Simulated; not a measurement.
# CH3ClF2MoO2 at 4 levels of theory: results, times and hardware

CH3ClF2MoO2 (SMILES C[O][Mo](=[O])([F])([F])[Cl]) has 10 atoms, and is taken here as neutral and with spin multiplicity 3, which need not be its ground state. A run at the CCSD(T)/def2-SVP level (134 basis functions) needed 8.1 min, on 2 threads of an Arm Neoverse V2.

Neighbour distances include: Mo–Cl 2.51 Å, Mo–F 1.85 to 1.86 Å, Mo–O 1.74 to 1.83 Å, C–O 1.40 Å. Single points, run with an electronic-structure code. Settings: unrestricted; core potential. Each run used 2 threads of an Arm Neoverse V2.

| Method | Basis | Energy (hartree) | Correlation energy (hartree) | Wall time | Notes |
| --- | --- | --- | --- | --- | --- |
| MP2 | def2-TZVPP (295 functions) | −917.35394 | −1.85486 | 2.2 min | 10 frozen orbitals |
| CCSD(T) | def2-SVP (134 functions) | −916.26773 | −1.44818 | 8.1 min | 10 frozen orbitals |

No ratio is drawn from the two times, since the runs differ in settings.

Another geometry was used too. Neighbour distances include: Mo–Cl 2.32 Å, Mo–F 1.85 Å, Mo–O 1.64 to 1.82 Å, C–O 1.39 Å. Single point, computed with an electronic-structure code. Settings: def2-SVPD (197 functions); unrestricted; core potential. PBE0 took 56 s on 2 threads of an Arm Neoverse V2. Result: energy −917.54566 hartree.

Another geometry was used too. Neighbour distances include: Mo–Cl 2.49 Å, Mo–F 1.90 Å, Mo–O 1.66 to 1.71 Å, C–O 1.38 Å. Single point, computed with an electronic-structure code. Settings: def2-SVP (134 functions); unrestricted; no search from other starts; core potential. r²SCAN-D4 took 9.6 s on 2 threads of an Arm Neoverse V2. Result: energy −917.90772 hartree.

The CCSD(T)/def2-SVP run was launched with `dft run input.yaml --threads 2 --pin off --max-ram 6090MiB --events-out events.jsonl --progress --plain --runs-dir runs`.

Each time is the wall time of a single run on a host shared with other jobs, which makes it rough. The program was a development build of December 2026, and later builds may differ in speed. Unless noted, its times include a search for a lower state from other starts. The results hold for the settings shown, and need not be converged.
